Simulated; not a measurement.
Ge4F8 at 6 levels of theory: results, times and hardware

Ge4F8 has 12 atoms, and is taken here as neutral and with spin multiplicity 3, which need not be its ground state. A run at the MP2/def2-SVP level (240 basis functions) needed 16 s, on 4 threads of an Intel Xeon 6975P-C (Granite Rapids), building on an earlier run.

Neighbour distances: Ge–Ge 2.72 to 2.73 Å, Ge–F 1.76 to 2.04 Å. Single points, run with an electronic-structure code. Settings: def2-SVP (240 functions); unrestricted; no search from other starts; started from an earlier run. Each run used 4 threads of an Intel Xeon 6975P-C (Granite Rapids).

Method      Energy (hartree)  Correlation energy (hartree)  Wall time  Notes
BLYP-D4     −9105.62201       –                             4.4 s
PBE-D4      −9103.42085       –                             5.0 s
r²SCAN-D4   −9105.04147       –                             12 s
PBE0-D4     −9103.58819       –                             11 s
r²SCANh-D4  −9104.95473       –                             17 s
MP2         −9097.87231       −2.33806                      16 s       44 frozen orbitals

No ratio to PBE-D4 is drawn for the higher levels, because of a start from an earlier run.

The MP2 run was launched with:
    dft run in.yaml --threads 4 --pin off --events-out ev --progress --plain --max-ram 6963MiB

Times are wall-clock times, each measured once on a host shared with other jobs, which makes it rough. The program was a development build of December 2026, and later builds may differ in speed. The results hold for the settings shown, and need not be converged.
